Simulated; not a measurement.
CH5FSiTe: results and run times by method

CH5FSiTe (SMILES FC([SiH3])[TeH]) has 9 atoms, and is taken here as neutral and with spin multiplicity 1. A run at the CCSD(T)/def2-TZVPP level (224 basis functions) took 2.9 min, on 4 threads of a virtual AMD Turin. Every run below took under five minutes.

Neighbour distances include: C–Te 2.15 Å, Si–C 1.90 Å, C–F 1.38 Å, Te–H 1.66 Å. Single points, computed with an electronic-structure code. Settings: core potential. Each one ran with 4 threads of a virtual AMD Turin.

Method     Basis                       Energy (hartree)  Correlation energy (hartree)  HOMO–LUMO gap (eV)  Dipole (D)  Wall time  Notes
LDA        def2-TZVPP (224 functions)  −695.93450        –                             3.71                –           1.7 s
revPBE-D4  def2-TZVPP (224 functions)  −698.47132        –                             3.77                –           2.3 s
B97M-V     def2-TZVPP (224 functions)  −698.39002        –                             4.13                –           7.5 s
r²SCAN-D4  def2-TZVPP (224 functions)  −698.52433        –                             4.19                1.30        4.1 s      also forces
BHLYP-D4   def2-TZVPP (224 functions)  −698.39928        –                             7.34                –           4.2 s
HSE06-D4   def2-TZVPP (224 functions)  −698.24416        –                             4.83                –           4.1 s
PBE0-D4    def2-TZVPP (224 functions)  −698.25953        –                             5.60                –           3.7 s
PBE-QIDH   def2-TZVPP (224 functions)  −697.98620        –                             –                   –           6.5 s      11 frozen orbitals
MP2        def2-QZVPP (416 functions)  −697.42689        −1.22234                      –                   –           23 s       11 frozen orbitals
RPA@PBE    def2-TZVPP (224 functions)  −697.65125        −1.52303                      –                   –           7.0 s      11 frozen orbitals
CCSD(T)    def2-TZVPP (224 functions)  −697.24672        −1.05951                      –                   –           2.9 min    11 frozen orbitals

At the same numerical settings on the same kind of machine, PBE-QIDH/def2-TZVPP took about 3.9 times as long as LDA/def2-TZVPP, RPA@PBE/def2-TZVPP about 4.2 times and CCSD(T)/def2-TZVPP about 100 times. No ratio to LDA/def2-TZVPP is drawn for r²SCAN-D4/def2-TZVPP or MP2/def2-QZVPP, since the runs differ in settings.

Times are wall-clock times, each measured once on a shared host, where other jobs can slow it. The program was a development build of December 2026, and later builds may differ in speed. Unless noted, its times include a search for a lower state from other starts. Results belong to these settings; their convergence is not shown here.
